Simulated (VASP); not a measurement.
# RaCd: results and run times by method

The system is a periodic cell of composition RaCd. A run at the HSE06 level (2 atoms, 6×6×6 k mesh) finished in 91 min in VASP, with 1 MPI rank on an Intel Xeon.

Cell: 2 atoms, edges of 4.366, 4.366 and 4.428 Å, angles of 90°, 42.20 Å³ per atom. Single points with forces and stress, run with VASP 6.6.1. Settings: no spin polarisation.

| Method | Basis | k mesh | Gap (eV) | Pressure (GPa) | Wall time | Hardware | Notes |
| --- | --- | --- | --- | --- | --- | --- | --- |
| PBE | PAW (Cd, Ra_sv), 500 eV | 8×8×8 | none | 0.0 | 31 s | 1 MPI rank, Intel Xeon |  |
| r²SCAN | PAW (Cd, Ra_sv), 550 eV | 8×8×8 | none | −0.4 | 11 min | 1 MPI rank, AMD EPYC (Zen 3) | also fields on a grid |
| HSE06 | PAW (Cd, Ra_sv), 400 eV | 6×6×6 | none | −0.2 | 91 min | 1 MPI rank, Intel Xeon |  |

No ratio to PBE is drawn for r²SCAN or HSE06, since the runs differ in hardware or settings. The times of r²SCAN and HSE06 include a first step with PBE, which took 2.0 min and 15 s.

Each step of the HSE06 run was launched with `mpirun -np 1 vasp_std > vasp.out`.

Each time is the wall time of a single run on a shared host, where other jobs can slow it. The results hold for the settings shown, and need not be converged.
